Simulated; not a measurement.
# CH3F3MoO2 at 3 levels of theory: results, times and hardware

CH3F3MoO2 (SMILES C[O][Mo](=[O])([F])([F])[F]) has 10 atoms, and is taken here as neutral and with spin multiplicity 3, which need not be its ground state. A run at the CCSD(T)/def2-SVP level (130 basis functions) needed 7.1 min, on 2 threads of an Arm Neoverse V1. Every run below took under ten minutes.

Neighbour distances: Mo–F 1.86 to 1.88 Å, Mo–O 1.65 to 2.24 Å, C–O 1.36 Å, C–H 1.10 to 1.12 Å. Single points, run with an electronic-structure code. Settings: unrestricted; core potential. Each one ran with 2 threads of an Arm Neoverse V1.
- MP2 (def2-TZVPP, 284 functions; 6 frozen orbitals): 73 s; energy −557.41663 hartree, correlation energy −1.90147 hartree
- CCSD(T) (def2-SVP, 130 functions; 6 frozen orbitals): 7.1 min; energy −556.33082 hartree, correlation energy −1.46406 hartree

No ratio is drawn from the two times, since the runs differ in settings.

Another geometry was used too. Neighbour distances: Mo–F 1.85 to 1.86 Å, Mo–O 1.65 to 1.83 Å, C–O 1.40 Å, C–H 1.09 to 1.10 Å. Single point with forces, run with an electronic-structure code. Settings: def2-TZVP (244 functions); unrestricted; core potential. LC-ωPBE took 12 s on 4 threads of an Intel Xeon 6975P-C (Granite Rapids). Result: energy −558.10701 hartree, dipole 8.63 D.

The CCSD(T)/def2-SVP run was launched with `dft run input.yaml --threads 2 --pin off --max-ram 6090MiB --events-out events.jsonl --progress --plain --runs-dir runs`.

Each time is the wall time of a single run on a host shared with other jobs, which makes it rough. The times of the program are those of a development build of December 2026. Unless noted, its times include a search for a lower state from other starts. Results belong to these settings; their convergence is not shown here.
